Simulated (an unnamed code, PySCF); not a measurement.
The cost of calculations on C3H8MgO

C3H8MgO (SMILES C[CH2][Mg][O]C) has 13 atoms, and is taken here as neutral and with spin multiplicity 1. A run at the CCSD(T)/def2-TZVPP level (268 basis functions) needed 5.1 min in the unnamed code, on 4 threads of an Arm Neoverse V2.

Neighbour distances include: Mg–O 1.77 Å, Mg–C 2.09 Å, C–O 1.38 Å, C–C 1.53 Å. Single points, computed with the unnamed code. Hardware for each run: 4 threads of an Arm Neoverse V2.

Method      Basis                       Energy (hartree)  Correlation energy (hartree)  HOMO–LUMO gap (eV)  Dipole (D)  Wall time  Notes
BLYP-D4     def2-TZVPP (268 functions)  −394.46815        –                             3.97                –           2.1 s
revPBE-D4   def2-TZVPP (268 functions)  −394.44358        –                             4.04                –           1.9 s
B97M-V      def2-TZVPP (268 functions)  −394.46145        –                             4.35                –           9.5 s
r²SCAN-D4   def2-TZVPP (268 functions)  −394.38801        –                             4.68                0.49        4.5 s      also forces
HSE06-D4    def2-TZVPP (268 functions)  −394.17893        –                             5.21                –           3.1 s
PBE0-D4     def2-TZVPP (268 functions)  −394.19602        –                             5.96                –           2.9 s
r²SCANh-D4  def2-TZVPP (268 functions)  −394.37700        –                             5.33                –           5.0 s
B2PLYP      def2-TZVPP (268 functions)  −394.29983        –                             –                   –           5.5 s      5 frozen orbitals
MP2         def2-QZVPP (531 functions)  −393.91099        −1.07043                      –                   –           25 s       5 frozen orbitals
RPA@PBE     def2-TZVPP (268 functions)  −394.35688        −1.58290                      –                   –           9.0 s      5 frozen orbitals
CCSD(T)     def2-TZVPP (268 functions)  −393.87574        −1.05405                      –                   –           5.1 min    5 frozen orbitals

At the same numerical settings on the same kind of machine, B2PLYP/def2-TZVPP took about 2.6 times as long as BLYP-D4/def2-TZVPP, RPA@PBE/def2-TZVPP about 4.3 times and CCSD(T)/def2-TZVPP about 150 times. No ratio to BLYP-D4/def2-TZVPP is drawn for r²SCAN-D4/def2-TZVPP or MP2/def2-QZVPP, since the runs differ in settings.

Neighbour distances include: Mg–O 1.77 Å, Mg–C 2.09 Å, C–O 1.38 Å, C–C 1.53 Å. Single points with forces, computed with PySCF 2.14.0. Hardware for each run: 1 thread of an Intel Xeon at 2.7 GHz.

Method  Basis                     Energy (hartree)  HOMO–LUMO gap (eV)  Dipole (D)
PBE     cc-pVDZ (114 functions)   −394.06836        3.91                0.45
HF      def2-SVP (114 functions)  −392.53227        10.84               0.22
PBE0    def2-SVP (114 functions)  −393.90110        6.09                0.43

The CCSD(T)/def2-TZVPP run was launched with:
    dft run in.yaml --threads 4 --pin off --events-out ev --progress --plain --max-ram 10444MiB

Times are wall-clock times, each measured once on a host shared with other jobs, which makes it rough. The unnamed code was a development build of December 2026, and later builds may differ in speed. Unless noted, its times include a search for a lower state from other starts. The results hold for the settings shown, and need not be converged.
